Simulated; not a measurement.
# What HF and r²SCAN cost for C5H4BrF

C5H4BrF (SMILES FC=C1CC=C1Br) has 11 atoms, and is taken here as neutral and with spin multiplicity 1. A run at the r²SCAN-D4/def2-SVP level (136 basis functions) took 1.7 s, on 4 threads of an Arm Neoverse V2.

Neighbour distances: C–Br 1.88 Å, C–F 1.34 Å, C–C 1.32 to 1.52 Å, C–H 1.07 to 1.09 Å. Single points, computed with an electronic-structure code. Each run used 4 threads of an Arm Neoverse V2.
- r²SCAN-D4 (def2-SVP, 136 functions; no search from other starts): 1.7 s; energy −2866.15456 hartree
- HF (STO-3G, 52 functions): 0.18 s; energy −2831.95572 hartree

No ratio is drawn from the two times, since the runs differ in settings.

The r²SCAN-D4/def2-SVP run was launched with `dft run input.yaml --threads 4 --pin off --max-ram 7830MiB --events-out events.jsonl --progress --plain --runs-dir runs`.

Each time is the wall time of a single run on a shared host, where other jobs can slow it. The times of the program are those of a development build of December 2026. Unless noted, its times include a search for a lower state from other starts. Results belong to these settings; their convergence is not shown here.
